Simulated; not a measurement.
# The cost of calculations on P2O2

P2O2 (SMILES O1P2#P1O2) has 4 atoms, and is taken here as neutral and with spin multiplicity 3, which need not be its ground state. A run at the CCSD(T)/def2-TZVPP level (146 basis functions) finished in 36 s, on 2 threads of an Intel Xeon at 2.5 GHz (Skylake/Cascade Lake).

Neighbour distances: P–P 2.41 Å, P–O 1.68 Å. Single point, computed with an electronic-structure code. Settings: def2-TZVPP (146 functions); unrestricted. CCSD(T) (12 frozen orbitals) took 36 s on 2 threads of an Intel Xeon at 2.5 GHz (Skylake/Cascade Lake). Result: energy −832.05303 hartree, correlation energy −0.74779 hartree.

Another geometry was used too. Neighbour distances: P–P 2.46 Å, P–O 1.65 Å. Single point, computed with an electronic-structure code. Settings: def2-TZVPD (166 functions); unrestricted. PBE0 took 13 s on 2 threads of an Intel Xeon at 2.5 GHz (Skylake/Cascade Lake). Result: energy −832.81001 hartree.

The CCSD(T)/def2-TZVPP run was launched with `dft run input.yaml --threads 2 --pin off --max-ram 4350MiB --events-out events.jsonl --progress --plain --runs-dir runs`.

Times are wall-clock times, each measured once on a host shared with other jobs, which makes it rough. The program was a development build of December 2026, and later builds may differ in speed. Unless noted, its times include a search for a lower state from other starts. Results belong to these settings; their convergence is not shown here.
